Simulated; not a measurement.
# C2H6AlLi: results and run times by method

C2H6AlLi has 10 atoms, and is taken here as neutral and with spin multiplicity 1. A run at the CCSD(T)/def2-TZVPP level (207 basis functions) took 64 s, on 2 threads of an Arm Neoverse V2. Every run below took under five minutes.

Neighbour distances include: Al–C 1.86 to 1.95 Å, Li–Al 2.45 Å, Li–C 2.01 Å, Al–H 1.68 Å. Single points, computed with an electronic-structure code. Settings: def2-TZVPP (207 functions). Hardware for each run: 2 threads of an Arm Neoverse V2.
- PBE-D4: 2.8 s; energy −329.52341 hartree
- r²SCAN-D4: 6.0 s; energy −329.71553 hartree
- B3LYP-D4: 3.4 s; energy −329.84696 hartree
- PBE0-D4: 3.5 s; energy −329.56459 hartree, HOMO–LUMO gap 4.28 eV
- ωB97M-V: 13 s; energy −329.71821 hartree
- CCSD(T) (7 frozen orbitals): 64 s; energy −329.16344 hartree, correlation energy −0.55373 hartree

With matching settings and hardware, r²SCAN-D4 took about 2.2 times as long as PBE-D4, ωB97M-V about 4.5 times and CCSD(T) about 23 times.

The CCSD(T) run was launched with `dft run in.yaml --threads 2 --pin off --events-out ev --progress --plain --max-ram 4352MiB`.

Each time is the wall time of a single run on a shared host, where other jobs can slow it. The program was a development build of December 2026, and later builds may differ in speed. Unless noted, its times include a search for a lower state from other starts. The results hold for the settings shown, and need not be converged.
